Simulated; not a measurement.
# What PBE and CCSD(T) cost for Li2I3

Li2I3 has 5 atoms, and is taken here with a charge of −1 and with spin multiplicity 1. A run at the CCSD(T)/def2-SVPD level (129 basis functions) took 30 s, on 4 threads of an Arm Neoverse V1, building on an earlier run.

Neighbour distances: Li–I 2.75 to 2.76 Å, Li–Li 2.52 Å. Single points, computed with an electronic-structure code. Settings: no search from other starts; core potential; started from an earlier run. Each one ran with 4 threads of an Arm Neoverse V1.

| Method | Basis | Energy (hartree) | Correlation energy (hartree) | HOMO–LUMO gap (eV) | Wall time | Notes |
| --- | --- | --- | --- | --- | --- | --- |
| BLYP-D4 | def2-TZVPD (211 functions) | −908.35228 | – | 3.34 | 3.1 s |  |
| PBE-D4 | def2-TZVPD (211 functions) | −908.43638 | – | 3.49 | 3.0 s | also forces |
| r²SCAN-D4 | def2-TZVPD (211 functions) | −908.86504 | – | 4.19 | 4.4 s |  |
| HF | def2-TZVPD (211 functions) | −905.23983 | – | 8.23 | 3.6 s |  |
| B3LYP-D4 | def2-TZVPD (211 functions) | −908.83555 | – | 4.55 | 4.4 s |  |
| PBE0-D4 | def2-TZVPD (211 functions) | −908.53045 | – | 4.97 | 4.0 s |  |
| MP2 | def2-TZVPD (211 functions) | −906.82738 | −1.58753 | – | 3.7 s | 12 frozen orbitals |
| CCSD(T) | def2-SVPD (129 functions) | −905.65776 | −0.44589 | – | 30 s | 12 frozen orbitals |

No ratio to PBE-D4/def2-TZVPD is drawn for the higher levels, since the runs differ in settings.

The CCSD(T)/def2-SVPD run was launched with `dft run in.yaml --threads 4 --pin off --events-out ev --progress --plain --max-ram 4787MiB`.

Each time is the wall time of a single run on a host shared with other jobs, which makes it rough. The program was a development build of December 2026, and later builds may differ in speed. The results hold for the settings shown, and need not be converged.
